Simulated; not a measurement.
# B5P5 at 2 levels of theory: results, times and hardware

B5P5 has 10 atoms, and is taken here as neutral and with spin multiplicity 3, which need not be its ground state. A geometry optimisation at the r²SCAN-D4/def2-SVP level (160 basis functions) finished in 98 s, on 4 threads of an Arm Neoverse V2. Every run below took under five minutes.

Neighbour distances at the start: P–P 2.40 Å, B–P 1.75 to 1.93 Å, B–B 1.63 to 2.04 Å. Geometry optimisation, computed with an electronic-structure code. Settings: def2-SVP (160 functions); unrestricted; no search from other starts. r²SCAN-D4 took 98 s on 4 threads of an Arm Neoverse V2. Result: energy −1830.18510 hartree, dipole 0.43 D.

The geometry is the same as at the start above. Single point with forces, run with an electronic-structure code. Settings: def2-TZVP (340 functions); unrestricted; no search from other starts. PBE-D4 took 14 s on 4 threads of an Arm Neoverse V2. Result: energy −1830.12817 hartree, dipole 0.61 D.

The r²SCAN-D4/def2-SVP run was launched with `dft run in.yaml --threads 4 --pin off --events-out ev --progress --plain --max-ram 6963MiB`.

Times are wall-clock times, each measured once on a shared host, where other jobs can slow it. The times of the program are those of a development build of December 2026. The results hold for the settings shown, and need not be converged.
